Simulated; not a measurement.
# The cost of calculations on V3Rh

The system is a crystal of composition V3Rh. A relaxation of cell and atoms at the r²SCAN level (8 atoms, 8×8×8 k mesh) finished in 2.3 min, on 1 thread of an Arm Neoverse V2.

Starting cell: 8 atoms, space group Pm-3n, edges of 4.753 Å, angles of 90°, 13.42 Å³ per atom. Relaxations of cell and atoms, computed with an electronic-structure code. Settings: an 8×8×8 k mesh; no spin polarisation. Hardware for each run: 1 thread of an Arm Neoverse V2.
- PBE (plane waves to 420 eV with PAW): 58 s; relaxed volume 13.60 Å³/atom, no gap
- r²SCAN (plane waves to 500 eV with PAW): 2.3 min; relaxed volume 13.37 Å³/atom, no gap

No ratio is drawn from the two times, since the runs differ in settings.

The r²SCAN run was launched with `dft run input.yaml --threads 1 --pin off --max-ram 2560MiB --backend cpu --events-out ev --progress --plain --runs-dir out`.

Each time is the wall time of a single run on a shared host, where other jobs can slow it. The times of the program are those of a development build of December 2026. The results hold for the settings shown, and need not be converged.
